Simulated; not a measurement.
# C2H9GeN at 11 levels of theory: results, times and hardware

C2H9GeN (SMILES C[N](C)[GeH3]) has 13 atoms, and is taken here as neutral and with spin multiplicity 1. A run at the CCSD(T)/def2-TZVPP level (267 basis functions) finished in 5.0 min, on 4 threads of an Arm Neoverse V1.

Neighbour distances: Ge–N 1.84 Å, C–N 1.44 Å, Ge–H 1.54 to 1.55 Å, C–H 1.09 to 1.10 Å. Single points, computed with an electronic-structure code. Each run used 4 threads of an Arm Neoverse V1.

| Method | Basis | Energy (hartree) | Correlation energy (hartree) | HOMO–LUMO gap (eV) | Dipole (D) | Wall time | Notes |
| --- | --- | --- | --- | --- | --- | --- | --- |
| LDA | def2-TZVPP (267 functions) | −2209.01582 | – | 4.50 | – | 1.4 s |  |
| BLYP-D4 | def2-TZVPP (267 functions) | −2213.41322 | – | 4.69 | – | 2.4 s |  |
| B97M-V | def2-TZVPP (267 functions) | −2213.02311 | – | 5.25 | – | 12 s |  |
| r²SCAN-D4 | def2-TZVPP (267 functions) | −2213.32420 | – | 5.34 | 0.47 | 6.0 s | also forces |
| HSE06-D4 | def2-TZVPP (267 functions) | −2212.98588 | – | 6.07 | – | 3.9 s |  |
| PBE0-D4 | def2-TZVPP (267 functions) | −2212.99445 | – | 6.84 | – | 3.6 s |  |
| r²SCAN0-D4 | def2-TZVPP (267 functions) | −2213.29331 | – | 7.26 | – | 6.0 s |  |
| B2PLYP | def2-TZVPP (267 functions) | −2212.92140 | – | – | – | 7.0 s | 12 frozen orbitals |
| MP2 | def2-QZVPP (530 functions) | −2212.01130 | −1.13722 | – | – | 35 s | 12 frozen orbitals |
| RPA@PBE | def2-TZVPP (267 functions) | −2212.15285 | −1.38874 | – | – | 7.0 s | 12 frozen orbitals |
| CCSD(T) | def2-TZVPP (267 functions) | −2211.73607 | −0.91103 | – | – | 5.0 min | 12 frozen orbitals |

With matching settings and hardware, B2PLYP/def2-TZVPP took about 4.8 times as long as LDA/def2-TZVPP, RPA@PBE/def2-TZVPP about 4.8 times and CCSD(T)/def2-TZVPP about 210 times. No ratio to LDA/def2-TZVPP is drawn for r²SCAN-D4/def2-TZVPP or MP2/def2-QZVPP, since the runs differ in settings.

The CCSD(T)/def2-TZVPP run was launched with `dft run in.yaml --threads 4 --pin off --events-out ev --progress --plain --max-ram 10444MiB`.

Times are wall-clock times, each measured once on a shared host, where other jobs can slow it. The times of the program are those of a development build of December 2026. Unless noted, its times include a search for a lower state from other starts. Results belong to these settings; their convergence is not shown here.
